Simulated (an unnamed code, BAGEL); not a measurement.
# What HF and r²SCAN cost for C3H6S

C3H6S (SMILES SC1CC1) has 10 atoms, and is taken here as neutral and with spin multiplicity 3, which need not be its ground state. A run at the r²SCAN-D4/def2-SVP level (90 basis functions) needed 4.5 s in the unnamed code, on 2 threads of an Intel Xeon Platinum 8259CL (Cascade Lake).

Neighbour distances: C–S 1.80 Å, C–C 1.50 Å, S–H 1.33 Å, C–H 1.08 Å. Single point, computed with the unnamed code. Settings: def2-SVP (90 functions); unrestricted; no search from other starts. r²SCAN-D4 took 4.5 s on 2 threads of an Intel Xeon Platinum 8259CL (Cascade Lake). Result: energy −515.57199 hartree.

Neighbour distances: C–S 1.80 Å, C–C 1.50 Å, S–H 1.33 Å, C–H 1.08 Å. Single point, run with BAGEL 1.2.2. Settings: def2-SVP (90 functions); unrestricted; density fitting with qzvpp-jkfit. HF took 4.2 s on 1 thread of an Arm Neoverse V2. Result: energy −514.17476 hartree, dipole 2.24 D.

The r²SCAN-D4 run was launched with `dft run input.yaml --threads 2 --pin off --max-ram 5220MiB --events-out events.jsonl --progress --plain --runs-dir runs`.

Each time is the wall time of a single run on a shared host, where other jobs can slow it. The unnamed code was a development build of December 2026, and later builds may differ in speed. Results belong to these settings; their convergence is not shown here.
